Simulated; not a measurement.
Sr2PtN2 at 3 levels of theory: results, times and hardware

The system is a crystal of composition Sr2PtN2. A run at the r²SCAN level (5 atoms, 6×6×6 k mesh) finished in 67 s, on 1 thread of an Arm Neoverse V2. Every run below took under five minutes.

Cell: 5 atoms, space group I4/mmm, edges of 6.993 Å, angles of 147.7°, 147.7° and 46.3°, 19.41 Å³ per atom. Single points with forces, stress and populations, computed with an electronic-structure code. Settings: spin-polarised.

Method    Basis        k mesh  Gap (eV)  Pressure (GPa)  Largest force (eV/Å)  Net moment (μB)  Wall time  Hardware                    Notes
PBE+U     PAW, 420 eV  7×7×7   none      0.6             0.335                 1.96             3.0 min    4 threads, Arm Neoverse V1  U = 4 eV on Pt; also fields on a grid
PBEsol+U  PAW, 420 eV  7×7×7   none      −4.4            0.426                 0.00             4.2 s      4 threads, Arm Neoverse V1  U = 1 eV on Pt; total moment held
r²SCAN    PAW, 500 eV  6×6×6   none      −1.4            0.252                 1.98             67 s       1 thread, Arm Neoverse V2

No ratio to PBE+U is drawn for r²SCAN, since the runs differ in hardware and settings.

The r²SCAN run was launched with:
    dft run input.yaml --threads 1 --pin off --max-ram 2560MiB --backend cpu --events-out ev --progress --plain --runs-dir out

Times are wall-clock times, each measured once on a host shared with other jobs, which makes it rough. The program was a development build of December 2026, and later builds may differ in speed. With spin, its times can include a search for a lower state. Some runs may not have reached the lowest state. The results hold for the settings shown, and need not be converged.
